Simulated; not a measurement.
# C5H2FNSe: results and run times by method

C5H2FNSe (SMILES N#Cc1cc[se]c1F) has 10 atoms, and is taken here as neutral and with spin multiplicity 1. A run at the CCSD(T)/def2-SVP level (140 basis functions) took 86 s, on 2 threads of an Arm Neoverse V1. Every run below took under five minutes.

Neighbour distances include: C–Se 1.86 Å, C–F 1.31 Å, C–N 1.16 Å, C–C 1.36 to 1.44 Å. Single points, computed with an electronic-structure code. Each one ran with 2 threads of an Arm Neoverse V1.

| Method | Basis | Energy (hartree) | Correlation energy (hartree) | Wall time | Notes |
| --- | --- | --- | --- | --- | --- |
| MP2 | def2-TZVPP (293 functions) | −2745.78824 | −1.47406 | 23 s | 16 frozen orbitals |
| CCSD(T) | def2-SVP (140 functions) | −2744.88716 | −1.27539 | 86 s | 16 frozen orbitals |

No cost ratio is given, since the runs differ in settings.

Another geometry was used too. Neighbour distances include: C–Se 1.86 Å, C–F 1.33 Å, C–N 1.15 Å, C–C 1.35 to 1.43 Å. Single point, run with an electronic-structure code. Settings: def2-SVP (140 functions); no search from other starts. r²SCAN-D4 took 4.5 s on 2 threads of an Arm Neoverse V1. Result: energy −2747.09263 hartree, HOMO–LUMO gap 4.30 eV.

The CCSD(T)/def2-SVP run was launched with `dft run input.yaml --threads 2 --pin off --max-ram 5220MiB --events-out events.jsonl --progress --plain --runs-dir runs`.

Each time is the wall time of a single run on a host shared with other jobs, which makes it rough. The times of the program are those of a development build of December 2026. Unless noted, its times include a search for a lower state from other starts. Results belong to these settings; their convergence is not shown here.
